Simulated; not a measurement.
# What PBE and r²SCAN cost for GdCl3

The system is a crystal of composition GdCl3. A relaxation of cell and atoms at the r²SCAN level (8 atoms, 6×6×6 k mesh) needed 2.9 min, on 8 threads of an Arm Neoverse N1. Every run below took under five minutes.

Starting cell: 8 atoms, space group P6_3/m, edges of 7.288, 7.288 and 4.231 Å, angles of 90°, 90° and 120°, 24.33 Å³ per atom. Relaxations of cell and atoms, run with an electronic-structure code. Further output: populations. Settings: a 6×6×6 k mesh; spin-polarised.

| Method | Basis | Relaxed volume (Å³/atom) | Gap (eV) | Net moment (μB) | Wall time | Hardware |
| --- | --- | --- | --- | --- | --- | --- |
| PBE | PAW, 420 eV | 25.21 | 2.03 | 14.00 | 56 s | 8 threads, Arm Neoverse V1 |
| PBEsol | PAW, 420 eV | 23.50 | 2.20 | 14.00 | 54 s | 8 threads, Arm Neoverse V1 |
| r²SCAN | PAW, 500 eV | 24.50 | 3.40 | 14.00 | 2.9 min | 8 threads, Arm Neoverse N1 |

No ratio to PBE is drawn for r²SCAN, since the runs differ in hardware and settings.

The r²SCAN run was launched with `dft run input.yaml --threads 8 --pin off --max-ram 14336MiB --backend cpu --events-out ev --progress --plain --runs-dir out`.

Each time is the wall time of a single run on a shared host, where other jobs can slow it. The times of the program are those of a development build of December 2026. Gaps are read on the k mesh, which can miss the band edges. Some runs may not have reached the lowest state. The results hold for the settings shown, and need not be converged.
